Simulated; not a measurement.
# CH5AsO: results and run times by method

CH5AsO has 8 atoms, and is taken here with a charge of +1 and with spin multiplicity 2. A run at the CCSD(T)/def2-TZVPP level (180 basis functions) needed 8.8 min, on 4 threads of an Arm Neoverse V1, building on an earlier run. Every run below took under ten minutes.

Neighbour distances: As–O 1.81 Å, C–O 1.42 Å, As–H 1.53 to 1.54 Å, C–H 1.09 to 1.10 Å. Single points, computed with an electronic-structure code. Settings: unrestricted; no search from other starts; started from an earlier run. Hardware for each run: 4 threads of an Arm Neoverse V1.

| Method | Basis | Energy (hartree) | Correlation energy (hartree) | Wall time | Notes |
| --- | --- | --- | --- | --- | --- |
| PBE-D4 | def2-TZVP (140 functions) | −2351.42966 | – | 1.7 s |  |
| r²SCAN-D4 | def2-TZVP (140 functions) | −2351.82367 | – | 3.9 s |  |
| PBE0-D4 | def2-TZVP (140 functions) | −2351.49072 | – | 3.0 s |  |
| CCSD(T) | def2-TZVPP (180 functions) | −2350.25585 | −0.70887 | 8.8 min | 11 frozen orbitals |

No ratio to PBE-D4/def2-TZVP is drawn for r²SCAN-D4/def2-TZVP, PBE0-D4/def2-TZVP or CCSD(T)/def2-TZVPP, because of different settings or a start from an earlier run. The T1 diagnostic reaches 0.057, so coupled cluster is less dependable here than usual.

The CCSD(T)/def2-TZVPP run was launched with `dft run in.yaml --threads 4 --pin off --events-out ev --progress --plain --max-ram 3916MiB`.

Times are wall-clock times, each measured once on a host shared with other jobs, which makes it rough. The program was a development build of December 2026, and later builds may differ in speed. Results belong to these settings; their convergence is not shown here.
